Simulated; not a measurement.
# The cost of calculations on B2P3

B2P3 has 5 atoms, and is taken here as neutral and with spin multiplicity 4, which need not be its ground state. A run at the CCSD(T)/def2-TZVPP level (188 basis functions) needed 92 s, on 4 threads of an Arm Neoverse V1, building on an earlier run. Every run below took under five minutes.

Neighbour distances: B–P 1.79 to 1.99 Å, B–B 1.72 Å. Single points, computed with an electronic-structure code. Settings: unrestricted; no search from other starts. Each one ran with 4 threads of an Arm Neoverse V1.

| Method | Basis | Energy (hartree) | Correlation energy (hartree) | Wall time | Notes |
| --- | --- | --- | --- | --- | --- |
| PBE-D4 | def2-TZVP (173 functions) | −1073.19210 | – | 2.5 s | started from an earlier run |
| r²SCAN-D4 | def2-TZVP (173 functions) | −1073.62314 | – | 7.0 s | started from an earlier run |
| HF | STO-3G (37 functions) | −1059.42927 | – | 0.15 s |  |
| BHLYP-D4 | def2-TZVP (173 functions) | −1073.69789 | – | 4.5 s | started from an earlier run |
| PBE0-D4 | def2-TZVP (173 functions) | −1073.27863 | – | 3.7 s | started from an earlier run |
| ωB97M-V | def2-TZVP (173 functions) | −1073.64073 | – | 10 s | started from an earlier run |
| MP2 | def2-TZVP (173 functions) | −1072.11276 | −0.53906 | 2.4 s | 17 frozen orbitals; started from an earlier run |
| CCSD(T) | def2-TZVPP (188 functions) | −1072.20502 | −0.63117 | 92 s | 17 frozen orbitals; started from an earlier run |

No ratio to PBE-D4/def2-TZVP is drawn for the higher levels, because of different settings or a start from an earlier run. ⟨S²⟩ of the unrestricted determinant reaches 4.09, against 3.75 for a pure spin state.

The CCSD(T)/def2-TZVPP run was launched with `dft run in.yaml --threads 4 --pin off --events-out ev --progress --plain --max-ram 4787MiB`.

Each time is the wall time of a single run on a shared host, where other jobs can slow it. The times of the program are those of a development build of December 2026. The results hold for the settings shown, and need not be converged.
